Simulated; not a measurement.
# What PBE and RPA@PBE cost for SiHOCl

SiHOCl has 4 atoms, and is taken here with a charge of +1 and with spin multiplicity 4, which need not be its ground state. A run at the RPA@PBE/cc-pVDZ level (55 basis functions) took 5.0 s, on 1 thread of an AMD EPYC 7R13 (Zen 3).

Neighbour distances: Si–Cl 2.06 Å, Si–O 1.65 Å, O–H 0.96 Å. Single points, run with an electronic-structure code. Settings: cc-pVDZ (55 functions); unrestricted. Hardware for each run: 1 thread of an AMD EPYC 7R13 (Zen 3).

| Method | Energy (hartree) | Correlation energy (hartree) | Wall time | Notes |
| --- | --- | --- | --- | --- |
| PBE | −824.65310 | – | 2.9 s |  |
| revPBE | −824.90232 | – | 3.1 s |  |
| r²SCAN | −824.97298 | – | 6.5 s | also forces |
| HF | −823.47047 | – | 2.9 s |  |
| B3LYP | −825.08474 | – | 3.3 s |  |
| PBE0 | −824.70334 | – | 3.9 s | also forces |
| ωB97M-V | −824.97569 | – | 17 s | also forces |
| B2PLYP | −824.71610 | – | 7.5 s | 11 frozen orbitals |
| RPA@PBE | −824.04373 | −0.63633 | 5.0 s | 11 frozen orbitals |

No ratio to PBE is drawn for the higher levels, because of different settings or searches for a lower state.

The RPA@PBE run was launched with `dft run in.yaml --threads 1 --pin off --events-out ev --progress --plain --max-ram 2560MiB --backend cpu`.

Times are wall-clock times, each measured once on a host shared with other jobs, which makes it rough. The program was a development build of December 2026, and later builds may differ in speed. Unless noted, its times include a search for a lower state from other starts. Results belong to these settings; their convergence is not shown here.
